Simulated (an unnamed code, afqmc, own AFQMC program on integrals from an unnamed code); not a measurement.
What PBE and CCSD(T) cost for CH6O3Sn

CH6O3Sn (SMILES C[O][SnH]([OH])[OH]) has 11 atoms, and is taken here as neutral and with spin multiplicity 1. A run at the CCSD(T)/def2-TZVPP level (258 basis functions) finished in 2.4 min in the unnamed code, on 4 threads of an Intel Xeon Platinum 8581C (Emerald Rapids).

Neighbour distances include: Sn–O 1.95 to 1.96 Å, C–O 1.41 Å, Sn–H 1.69 Å, O–H 0.96 Å. Single points, run with the unnamed code. Settings: core potential. Hardware for each run: 4 threads of an Intel Xeon Platinum 8581C (Emerald Rapids).

Method     Basis                       Energy (hartree)  Correlation energy (hartree)  HOMO–LUMO gap (eV)  Dipole (D)  Wall time  Notes
LDA        def2-TZVPP (258 functions)  −479.50019        –                             4.38                –           0.90 s
revPBE-D4  def2-TZVPP (258 functions)  −481.82112        –                             4.56                –           1.3 s
B97M-V     def2-TZVPP (258 functions)  −481.77654        –                             5.17                –           3.9 s
r²SCAN-D4  def2-TZVPP (258 functions)  −481.79137        –                             5.16                1.20        2.4 s      also forces
HSE06-D4   def2-TZVPP (258 functions)  −481.54666        –                             6.31                –           2.1 s
PBE0-D4    def2-TZVPP (258 functions)  −481.56129        –                             7.09                –           2.0 s
ωB97X-V    def2-TZVPP (258 functions)  −481.73755        –                             11.70               –           4.4 s
B2PLYP     def2-TZVPP (258 functions)  −481.45330        –                             –                   –           3.7 s      8 frozen orbitals
MP2        def2-QZVPP (490 functions)  −480.98235        −1.51315                      –                   –           15 s       8 frozen orbitals
RPA@PBE    def2-TZVPP (258 functions)  −481.23976        −1.86410                      –                   –           4.1 s      8 frozen orbitals
CCSD(T)    def2-TZVPP (258 functions)  −480.73640        −1.28355                      –                   –           2.4 min    8 frozen orbitals

With matching settings and hardware, B2PLYP/def2-TZVPP took about 2.8 times as long as revPBE-D4/def2-TZVPP, RPA@PBE/def2-TZVPP about 3.1 times and CCSD(T)/def2-TZVPP about 110 times. No ratio to revPBE-D4/def2-TZVPP is drawn for r²SCAN-D4/def2-TZVPP or MP2/def2-QZVPP, since the runs differ in settings.

Another geometry was used too. Neighbour distances include: Sn–O 1.97 to 1.98 Å, C–O 1.40 Å, Sn–H 1.70 Å, O–H 0.96 to 0.97 Å. Single points, computed with the unnamed code. Settings: core potential. Each run used one NVIDIA H100 GPU and 1 thread of an AMD EPYC 7R13 (Zen 3).

Method   Basis                       Energy (hartree)  Correlation energy (hartree)  Wall time  Notes
PBE      def2-TZVP (210 functions)   −481.53997        –                             10 s       unrestricted
r²SCAN   def2-TZVP (210 functions)   −481.78380        –                             12 s       unrestricted
PBE0     def2-TZVP (210 functions)   −481.54908        –                             11 s       unrestricted
B2PLYP   def2-TZVP (210 functions)   −481.37563        –                             14 s       13 frozen orbitals; unrestricted
CCSD(T)  def2-TZVPP (258 functions)  −480.52748        −1.07808                      3.4 s      13 frozen orbitals

No ratio to PBE/def2-TZVP is drawn for the higher levels, because of different settings or searches for a lower state.

The geometry is the same as just above. Single point, run with afqmc (an in-house AFQMC program). Settings: def2-SVP (112 functions); 32 correlated electrons; integrals made beforehand. AFQMC/CISD (phaseless, with the CISD trial state; statistical error 0.39 millihartree) result: energy −479.95219 hartree.

The CCSD(T)/def2-TZVPP (CPU) run was launched with:
    dft run in.yaml --threads 4 --pin off --events-out ev --progress --plain --max-ram 10444MiB

Each time is the wall time of a single run on a shared host, where other jobs can slow it. The times of the unnamed code are those of a development build of December 2026. Unless noted, its times include a search for a lower state from other starts. Results belong to these settings; their convergence is not shown here.
